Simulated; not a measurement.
How long does PBE0 take for W3Si3?

W3Si3 has 6 atoms, and is taken here as neutral and with spin multiplicity 1. A run at the PBE0-D4/def2-TZVPD level (258 basis functions) needed 11 s, on 4 threads of an Arm Neoverse V2. Every run below took under a minute.

Neighbour distances: W–W 2.33 to 3.28 Å, W–Si 2.39 to 2.80 Å, Si–Si 2.54 Å. Single points, run with an electronic-structure code. Settings: def2-TZVPD (258 functions); no search from other starts; core potential. Each one ran with 4 threads of an Arm Neoverse V2.

Method     Energy (hartree)  HOMO–LUMO gap (eV)  Wall time  Notes
PBE-D4     −1069.47576       0.55                6.5 s      started from an earlier run
r²SCAN-D4  −1069.75629       0.89                15 s       started from an earlier run
PBE0-D4    −1069.33210       2.17                11 s

No ratio to PBE-D4 is drawn for r²SCAN-D4 or PBE0-D4, because of different settings or a start from an earlier run.

The PBE0-D4 run was launched with:
    dft run in.yaml --threads 4 --pin off --events-out ev --progress --plain --max-ram 4787MiB

Times are wall-clock times, each measured once on a shared host, where other jobs can slow it. The program was a development build of December 2026, and later builds may differ in speed. The results hold for the settings shown, and need not be converged.
